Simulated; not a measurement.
C3H8OZn: results and run times by method

C3H8OZn has 13 atoms, and is taken here as neutral and with spin multiplicity 1. A run at the CCSD(T)/def2-TZVPP level (300 basis functions) took 15 s, on one NVIDIA H100 GPU and 4 threads of an AMD EPYC 7R13 (Zen 3). Every run below took under a minute.

Neighbour distances: Zn–O 2.00 Å, Zn–C 1.94 to 2.28 Å, C–O 1.27 Å, C–H 1.09 to 1.10 Å. The geometry comes from a search for a transition state. Single points, computed with an electronic-structure code.

Method     Basis                       Energy (hartree)  Correlation energy (hartree)  HOMO–LUMO gap (eV)  Wall time  Hardware                                            Notes
BLYP-D4    def2-TZVPP (300 functions)  −1973.79000       –                             –                   2.6 s      4 threads, AMD EPYC 7R13 (Zen 3)
PBE-D4     def2-TZVPP (300 functions)  −1973.26130       –                             –                   2.5 s      4 threads, AMD EPYC 7R13 (Zen 3)
B97M-V     def2-TZVPP (300 functions)  −1973.38823       –                             –                   9.0 s      4 threads, AMD EPYC 7R13 (Zen 3)
r²SCAN-D4  def2-TZVPP (300 functions)  −1973.64654       –                             –                   4.5 s      4 threads, AMD EPYC 7R13 (Zen 3)
HF         STO-3G (46 functions)       −1947.79732       –                             –                   1.3 s      4 threads, AMD EPYC 7R13 (Zen 3)
B3LYP-D4   def2-TZVPP (300 functions)  −1973.83865       –                             –                   4.0 s      4 threads, AMD EPYC 7R13 (Zen 3)
PBE0-D4    def2-TZVPP (300 functions)  −1973.29217       –                             6.33                4.3 s      4 threads, AMD EPYC 7R13 (Zen 3)
ωB97M-V    def2-TZVPP (300 functions)  −1973.56948       –                             –                   9.5 s      4 threads, AMD EPYC 7R13 (Zen 3)
PBE-QIDH   def2-TZVPP (300 functions)  −1973.01068       –                             –                   7.5 s      4 threads, AMD EPYC 7R13 (Zen 3)                    13 frozen orbitals
MP2        def2-QZVPP (568 functions)  −1972.35167       −1.38376                      –                   9.0 s      1 × NVIDIA H100 + 4 threads, AMD EPYC 7R13 (Zen 3)  13 frozen orbitals
RPA@PBE    def2-TZVPP (300 functions)  −1972.76179       −1.93355                      –                   8.5 s      4 threads, AMD EPYC 7R13 (Zen 3)                    13 frozen orbitals
CCSD(T)    def2-TZVPP (300 functions)  −1972.24877       −1.33234                      –                   15 s       1 × NVIDIA H100 + 4 threads, AMD EPYC 7R13 (Zen 3)  13 frozen orbitals

On like hardware and at like settings, ωB97M-V/def2-TZVPP took about 3.8 times as long as PBE-D4/def2-TZVPP, PBE-QIDH/def2-TZVPP about 3.0 times and RPA@PBE/def2-TZVPP about 3.4 times. No ratio to PBE-D4/def2-TZVPP is drawn for MP2/def2-QZVPP or CCSD(T)/def2-TZVPP, since the runs differ in hardware or settings.

Neighbour distances at the start include: Zn–O 1.80 Å, Zn–C 1.92 to 2.34 Å, C–O 1.37 Å, C–C 1.70 Å. Geometry optimisation, run with an electronic-structure code. Settings: def2-TZVP (220 functions). PBE0-D4 took 24 s on one NVIDIA H100 GPU and 4 threads of an AMD EPYC 7R13 (Zen 3). Result: energy −1973.36380 hartree, dipole 1.44 D.

The CCSD(T)/def2-TZVPP run was launched with:
    dft run in.yaml --threads 4 --pin off --events-out ev --progress --plain --max-ram 66560MiB --backend cuda --devices 0, --max-vram 37GiB

Times are wall-clock times, each measured once on a host shared with other jobs, which makes it rough. Other jobs may have used the GPU too. The program was a development build of December 2026, and later builds may differ in speed. Unless noted, its times include a search for a lower state from other starts. Results belong to these settings; their convergence is not shown here.
